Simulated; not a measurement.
Ti3S4 at 9 levels of theory: results, times and hardware

Ti3S4 has 7 atoms, and is taken here as neutral and with spin multiplicity 1. A run at the CCSD(T)/def2-SVP level (165 basis functions) finished in 2.6 min, on 4 threads of an Arm Neoverse V2, building on an earlier run. Every run below took under five minutes.

Neighbour distances: Ti–Ti 2.46 to 2.85 Å, Ti–S 2.25 to 2.39 Å. Single points, run with an electronic-structure code. Settings: no search from other starts. Each one ran with 4 threads of an Arm Neoverse V2.

Method      Basis                      Energy (hartree)  Correlation energy (hartree)  HOMO–LUMO gap (eV)  Dipole (D)  Wall time  Notes
PBE-D4      def2-TZVP (283 functions)  −4140.28622       –                             0.62                3.49        9.5 s      started from an earlier run; also forces
revPBE-D4   def2-TZVP (283 functions)  −4141.04031       –                             0.64                –           8.5 s      started from an earlier run
r²SCAN-D4   def2-TZVP (283 functions)  −4141.39996       –                             0.85                –           21 s       started from an earlier run
HF          STO-3G (90 functions)      −4092.40513       –                             7.12                –           1.6 s
B3LYP-D4    def2-TZVP (283 functions)  −4141.66879       –                             2.25                –           18 s       started from an earlier run
PBE0-D4     def2-TZVP (283 functions)  −4140.40056       –                             2.62                –           25 s       started from an earlier run
r²SCAN0-D4  def2-TZVP (283 functions)  −4141.24520       –                             2.86                –           30 s       started from an earlier run
MP2         def2-TZVP (283 functions)  −4137.51705       −1.90432                      –                   –           83 s       35 frozen orbitals; started from an earlier run
CCSD(T)     def2-SVP (165 functions)   −4136.31529       −1.57959                      –                   –           2.6 min    35 frozen orbitals; started from an earlier run

No ratio to PBE-D4/def2-TZVP is drawn for the higher levels, since the runs differ in settings. The T1 diagnostic reaches 0.054, so coupled cluster is less dependable here than usual.

The CCSD(T)/def2-SVP run was launched with:
    dft run in.yaml --threads 4 --pin off --events-out ev --progress --plain --max-ram 4787MiB

Times are wall-clock times, each measured once on a host shared with other jobs, which makes it rough. The times of the program are those of a development build of December 2026. Results belong to these settings; their convergence is not shown here.
